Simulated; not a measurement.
# How long does PBE0 take for Ga2NH4Cl?

Ga2NH4Cl has 8 atoms, and is taken here as neutral and with spin multiplicity 3, which need not be its ground state. A run at the PBE0/def2-TZVPD level (227 basis functions) needed 12 s, on 2 threads of an Intel Xeon 6975P-C (Granite Rapids).

Neighbour distances: Ga–Cl 2.40 to 2.58 Å, Ga–N 2.01 to 2.19 Å, Ga–H 1.57 Å, N–H 1.02 Å. Single point, computed with an electronic-structure code. Settings: def2-TZVPD (227 functions); unrestricted. PBE0 took 12 s on 2 threads of an Intel Xeon 6975P-C (Granite Rapids). Result: energy −4366.37919 hartree.

Another geometry was used too. Neighbour distances: Ga–Cl 2.24 to 2.48 Å, Ga–N 2.00 to 2.35 Å, Ga–H 1.55 Å, N–H 1.02 Å. Single point, run with an electronic-structure code. Settings: def2-SVP (116 functions); unrestricted; no search from other starts. r²SCAN-D4 took 2.3 s on 2 threads of an Intel Xeon 6975P-C (Granite Rapids). Result: energy −4366.30715 hartree.

The PBE0/def2-TZVPD run was launched with `dft run input.yaml --threads 2 --pin off --max-ram 4350MiB --events-out events.jsonl --progress --plain --runs-dir runs`.

Each time is the wall time of a single run on a shared host, where other jobs can slow it. The times of the program are those of a development build of December 2026. Unless noted, its times include a search for a lower state from other starts. Results belong to these settings; their convergence is not shown here.
